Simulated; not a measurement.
# What PBE and PBE0 cost for Al2B5

Al2B5 has 7 atoms, and is taken here with a charge of +1 and with spin multiplicity 3, which need not be its ground state. A run at the PBE0-D4/def2-TZVP level (229 basis functions) finished in 11 s, on 4 threads of an Arm Neoverse V1.

Neighbour distances: Al–Al 2.99 Å, Al–B 2.09 to 2.38 Å, B–B 1.57 to 1.71 Å. Single points, computed with an electronic-structure code. Settings: def2-TZVP (229 functions); unrestricted; no search from other starts. Each one ran with 4 threads of an Arm Neoverse V1.
- PBE-D4 (started from an earlier run): 5.5 s; energy −608.22787 hartree
- LC-ωPBE (started from an earlier run): 16 s; energy −608.33386 hartree
- PBE0-D4: 11 s; energy −608.28143 hartree

No ratio to PBE-D4 is drawn for LC-ωPBE or PBE0-D4, because of different settings or a start from an earlier run.

The PBE0-D4 run was launched with `dft run in.yaml --threads 4 --pin off --events-out ev --progress --plain --max-ram 4787MiB`.

Times are wall-clock times, each measured once on a host shared with other jobs, which makes it rough. The times of the program are those of a development build of December 2026. The results hold for the settings shown, and need not be converged.
